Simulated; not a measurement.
# Timings for HSOF: r²SCAN, CCSD(T) and more

HSOF (SMILES OSF) has 4 atoms, and is taken here as neutral and with spin multiplicity 1. A run at the CCSD(T)/def2-TZVPP level (118 basis functions) took 22 s, on 1 thread of an Intel Xeon at 2.5 GHz (Skylake/Cascade Lake). Every run below took under a minute.

Neighbour distances: S–F 1.64 Å, S–O 1.63 Å, O–H 0.97 Å. Single points, run with an electronic-structure code. Each run used 1 thread of an Intel Xeon at 2.5 GHz (Skylake/Cascade Lake).
- PBE0 (def2-TZVPD, 135 functions; also forces): 6.3 s; energy −573.60226 hartree, HOMO–LUMO gap 5.82 eV, dipole 1.93 D
- CCSD(T) (def2-TZVPP, 118 functions; 7 frozen orbitals): 22 s; energy −573.16344 hartree, correlation energy −0.70795 hartree

No cost ratio is given, since the runs differ in settings.

Another geometry was used too. Neighbour distances: S–F 1.66 Å, S–O 1.61 Å, O–H 0.97 Å. Single point, run with an electronic-structure code. Settings: def2-SVP (51 functions); no search from other starts. r²SCAN-D4 took 2.0 s on 1 thread of an Intel Xeon at 2.5 GHz (Skylake/Cascade Lake). Result: energy −573.42994 hartree.

The CCSD(T)/def2-TZVPP run was launched with `dft run input.yaml --threads 1 --pin off --max-ram 2610MiB --events-out events.jsonl --progress --plain --runs-dir runs`.

Each time is the wall time of a single run on a shared host, where other jobs can slow it. The times of the program are those of a development build of December 2026. Unless noted, its times include a search for a lower state from other starts. The results hold for the settings shown, and need not be converged.
